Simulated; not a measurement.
# How long does CCSD(T) take for Li6Si?

Li6Si has 7 atoms, and is taken here with a charge of +1 and with spin multiplicity 2. A run at the CCSD(T)/def2-TZVPP level (156 basis functions) took 47 s, on 4 threads of an Arm Neoverse V2, building on an earlier run. Every run below took under a minute.

Neighbour distances: Li–Si 2.35 to 2.47 Å, Li–Li 2.79 to 3.12 Å. Single points, run with an electronic-structure code. Settings: unrestricted. Each one ran with 4 threads of an Arm Neoverse V2.
- PBE-D4 (def2-TZVP, 121 functions; no search from other starts; started from an earlier run): 1.4 s; energy −334.18939 hartree
- r²SCAN-D4 (def2-TZVP, 121 functions; no search from other starts; started from an earlier run): 3.4 s; energy −334.41330 hartree
- PBE0-D4 (def2-TZVP, 121 functions): 2.5 s; energy −334.23801 hartree
- CCSD(T) (def2-TZVPP, 156 functions; 5 frozen orbitals; no search from other starts; started from an earlier run): 47 s; energy −333.91948 hartree, correlation energy −0.42409 hartree

No ratio to PBE-D4/def2-TZVP is drawn for r²SCAN-D4/def2-TZVP, PBE0-D4/def2-TZVP or CCSD(T)/def2-TZVPP, because of different settings or a start from an earlier run. ⟨S²⟩ of the unrestricted determinant reaches 1.10, against 0.75 for a pure spin state. The T1 diagnostic reaches 0.056, so coupled cluster is less dependable here than usual.

The CCSD(T)/def2-TZVPP run was launched with `dft run in.yaml --threads 4 --pin off --events-out ev --progress --plain --max-ram 3916MiB`.

Times are wall-clock times, each measured once on a host shared with other jobs, which makes it rough. The program was a development build of December 2026, and later builds may differ in speed. Unless noted, its times include a search for a lower state from other starts. Results belong to these settings; their convergence is not shown here.
